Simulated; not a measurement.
# How long does CCSD(T) take for Rb2F2?

Rb2F2 has 4 atoms, and is taken here as neutral and with spin multiplicity 1. A run at the CCSD(T)/def2-TZVPP level (142 basis functions) took 3.3 s, on 4 threads of an Arm Neoverse V2, building on an earlier run.

Neighbour distances: Rb–Rb 3.79 Å, Rb–F 2.53 Å. Single points, run with an electronic-structure code. Settings: no search from other starts. Hardware for each run: 4 threads of an Arm Neoverse V2.

| Method | Basis | Energy (hartree) | Correlation energy (hartree) | HOMO–LUMO gap (eV) | Wall time | Notes |
| --- | --- | --- | --- | --- | --- | --- |
| BLYP-D4 | def2-TZVP (128 functions) | −248.05963 | – | 3.83 | 1.2 s | core potential; started from an earlier run |
| PBE-D4 | def2-TZVP (128 functions) | −247.93963 | – | 3.91 | 1.2 s | core potential; started from an earlier run; also forces |
| r²SCAN-D4 | def2-TZVP (128 functions) | −248.07816 | – | 4.81 | 1.8 s | core potential; started from an earlier run |
| HF | STO-3G (54 functions) | −6011.35519 | – | 11.80 | 0.20 s |  |
| CAM-B3LYP-D4 | def2-TZVP (128 functions) | −248.04916 | – | 8.13 | 1.2 s | core potential; started from an earlier run |
| LC-ωPBE | def2-TZVP (128 functions) | −248.08412 | – | 9.87 | 1.1 s | core potential; started from an earlier run |
| r²SCAN0-D4 | def2-TZVP (128 functions) | −248.01901 | – | 6.82 | 2.0 s | core potential; started from an earlier run |
| PBE-QIDH | def2-TZVP (128 functions) | −247.77706 | – | – | 1.7 s | 2 frozen orbitals; core potential; started from an earlier run |
| MP2 | def2-TZVP (128 functions) | −247.39829 | −0.68314 | – | 0.55 s | 2 frozen orbitals; core potential; started from an earlier run |
| RPA@PBE | def2-TZVP (128 functions) | −247.69255 | −1.01471 | – | 1.9 s | 2 frozen orbitals; core potential; started from an earlier run |
| CCSD(T) | def2-TZVPP (142 functions) | −247.48576 | −0.76996 | – | 3.3 s | 2 frozen orbitals; core potential; started from an earlier run |

No ratio to PBE-D4/def2-TZVP is drawn for the higher levels, since the runs differ in settings.

The CCSD(T)/def2-TZVPP run was launched with `dft run in.yaml --threads 4 --pin off --events-out ev --progress --plain --max-ram 3916MiB`.

Each time is the wall time of a single run on a host shared with other jobs, which makes it rough. The program was a development build of December 2026, and later builds may differ in speed. The results hold for the settings shown, and need not be converged.
